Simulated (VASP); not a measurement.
# SiCl2 at 3 levels of theory: results, times and hardware

The system is a periodic cell of composition SiCl2. A run at the r²SCAN level (3 atoms, 1×1×1 k mesh) needed 11 min in VASP, with 1 MPI rank on an Intel Xeon.

Starting cell: 3 atoms, edges of 15.000, 15.500 and 16.000 Å, angles of 90°. Relaxations of the atoms, computed with VASP 6.6.1. Settings: plane waves to 450 eV with PAW (Cl, Si); a 1×1×1 k mesh; no spin polarisation; symmetry off. Hardware for each run: 1 MPI rank on an AMD EPYC (Zen 5).
- PBE: 12 min; gap 3.02 eV
- PBEsol: 18 min; gap 3.00 eV

No ratio is drawn from the two times, because of possibly different numbers of steps.

Cell: 3 atoms, edges of 15.000, 15.500 and 16.000 Å, angles of 90°. Its atoms' positions may differ from those above. Single point with forces and stress, run with VASP 6.6.1. Settings: plane waves to 440 eV with PAW (Cl, Si); a 1×1×1 k mesh; no spin polarisation; symmetry off. r²SCAN took 11 min with 1 MPI rank on an Intel Xeon. Result: gap 3.31 eV, largest force 0.066 eV/Å.

The time of r²SCAN includes a first step with PBE, which took 3.5 min.

Each step of the r²SCAN run was launched with `mpirun -np 1 vasp_gam > vasp.out`.

Times are wall-clock times, each measured once on a host shared with other jobs, which makes it rough. Gaps lie between the cell's highest filled and lowest empty level on the k mesh. Results belong to these settings; their convergence is not shown here.
